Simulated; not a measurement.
The cost of calculations on Ti6O12

The system is a slab of composition Ti6O12. A run at the HSE06 level (18 atoms, 4×6×1 k mesh) took 7.0 min, on 4 threads of an Intel Xeon at 2.3 GHz. Every run below took under ten minutes.

Cell: 18 atoms, edges of 4.591, 2.939 and 29.403 Å, angles of 90°. Single points with forces, run with an electronic-structure code. Settings: no spin polarisation. Each run used 4 threads of an Intel Xeon at 2.3 GHz.

Method  Basis                         k mesh  Gap (eV)  Largest force (eV/Å)  Wall time
PBEsol  PAW (an earlier set), 420 eV  4×4×1   2.20      0.033                 11 s
r²SCAN  PAW (an earlier set), 500 eV  6×8×1   2.59      0.103                 54 s

No cost ratio is given, since the runs differ in settings.

Another structure of this composition, at the start: 18 atoms, edges of 2.944, 4.606 and 27.310 Å, angles of 90°. Relaxation of the atoms, run with an electronic-structure code. Settings: plane waves to 500 eV with PAW (an earlier set); a 10×6×1 k mesh; no spin polarisation. r²SCAN took 56 s on one NVIDIA H100 GPU and 2 threads of an AMD EPYC 7R13 (Zen 3). Result: gap 2.58 eV.

Another structure of this composition: 18 atoms, edges of 6.493, 2.939 and 24.914 Å, angles of 90°. Single point, run with an electronic-structure code. Settings: plane waves to 420 eV with PAW (an earlier set); a 4×6×1 k mesh; no spin polarisation. HSE06 took 7.0 min on 4 threads of an Intel Xeon at 2.3 GHz. Result: gap 2.90 eV.

The HSE06 run was launched with:
    dft run input.yaml --threads 4 --pin off --max-ram 6144MiB --backend cpu --events-out ev --progress --plain --runs-dir out

Each time is the wall time of a single run on a host shared with other jobs, which makes it rough. Other jobs may have used the GPU too. The program was a development build of December 2026, and later builds may differ in speed. Gaps lie between the cell's highest filled and lowest empty level on the k mesh. The results hold for the settings shown, and need not be converged.
